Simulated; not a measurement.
# Timings for Sc5: PBE, RPA@PBE and more

Sc5 has 5 atoms, and is taken here as neutral and with spin multiplicity 2. A run at the RPA@PBE/def2-TZVP level (225 basis functions) took 60 s, on 4 threads of an Arm Neoverse N1, building on an earlier run. Every run below took under five minutes.

Neighbour distances: Sc–Sc 2.81 to 2.94 Å. Single points, computed with an electronic-structure code. Settings: unrestricted; no search from other starts. Hardware for each run: 4 threads of an Arm Neoverse N1.

| Method | Basis | Energy (hartree) | Correlation energy (hartree) | Dipole (D) | Wall time | Notes |
| --- | --- | --- | --- | --- | --- | --- |
| PBE-D4 | def2-TZVP (225 functions) | −3802.26847 | – | – | 81 s | started from an earlier run |
| r²SCAN-D4 | def2-TZVP (225 functions) | −3803.15093 | – | – | 3.8 min | started from an earlier run |
| HF | 6-31G (135 functions) | −3798.28685 | – | – | 84 s |  |
| B3LYP-D4 | 6-31G (135 functions) | −3803.09812 | – | – | 77 s |  |
| PBE0-D4 | def2-TZVP (225 functions) | −3802.35372 | – | 0.05 | 2.0 min | started from an earlier run; also forces |
| MP2 | def2-TZVP (225 functions) | −3799.80240 | −1.24129 | – | 3.2 min | 25 frozen orbitals; started from an earlier run |
| RPA@PBE | def2-TZVP (225 functions) | −3800.66896 | −2.43879 | – | 60 s | 25 frozen orbitals; started from an earlier run |

At the same numerical settings on the same kind of machine, B3LYP-D4/6-31G took about as long as HF/6-31G. No ratio to HF/6-31G is drawn for PBE0-D4/def2-TZVP, MP2/def2-TZVP or RPA@PBE/def2-TZVP, since the runs differ in settings. ⟨S²⟩ of the unrestricted determinant reaches 5.69, against 0.75 for a pure spin state.

The RPA@PBE/def2-TZVP run was launched with `dft run in.yaml --threads 4 --pin off --events-out ev --progress --plain --max-ram 4787MiB`.

Each time is the wall time of a single run on a host shared with other jobs, which makes it rough. The program was a development build of December 2026, and later builds may differ in speed. Results belong to these settings; their convergence is not shown here.
